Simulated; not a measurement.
GeSi2H3Cl: results and run times by method

GeSi2H3Cl has 7 atoms, and is taken here as neutral and with spin multiplicity 1. A run at the CCSD(T)/def2-SVP level (101 basis functions) finished in 6.6 s, on 1 thread of an Intel Xeon 6975P-C (Granite Rapids).

Neighbour distances include: Ge–Cl 2.71 Å, Ge–Si 2.28 Å, Si–Cl 2.17 Å, Si–Si 2.29 Å. Single points, run with an electronic-structure code. Each one ran with 1 thread of an Intel Xeon 6975P-C (Granite Rapids).

Method   Basis                       Energy (hartree)  Correlation energy (hartree)  HOMO–LUMO gap (eV)  Dipole (D)  Wall time  Notes
PBE0     def2-TZVPD (213 functions)  −3117.36245       –                             3.25                0.95        9.9 s      also forces
MP2      def2-TZVPP (216 functions)  −3115.14962       −0.65665                      –                   –           7.5 s      24 frozen orbitals
CCSD(T)  def2-SVP (101 functions)    −3114.46474       −0.59706                      –                   –           6.6 s      24 frozen orbitals

No ratio to PBE0/def2-TZVPD is drawn for MP2/def2-TZVPP or CCSD(T)/def2-SVP, since the runs differ in settings.

Another geometry was used too. Neighbour distances include: Ge–Cl 2.53 Å, Ge–Si 2.27 Å, Si–Cl 2.24 Å, Si–Si 2.28 Å. Single point, run with an electronic-structure code. Settings: def2-SVP (101 functions); no search from other starts. r²SCAN-D4 took 1.6 s on 1 thread of an Intel Xeon 6975P-C (Granite Rapids). Result: energy −3117.30535 hartree, HOMO–LUMO gap 2.32 eV.

The CCSD(T)/def2-SVP run was launched with:
    dft run input.yaml --threads 1 --pin off --max-ram 2610MiB --events-out events.jsonl --progress --plain --runs-dir runs

Each time is the wall time of a single run on a host shared with other jobs, which makes it rough. The program was a development build of December 2026, and later builds may differ in speed. Unless noted, its times include a search for a lower state from other starts. Results belong to these settings; their convergence is not shown here.
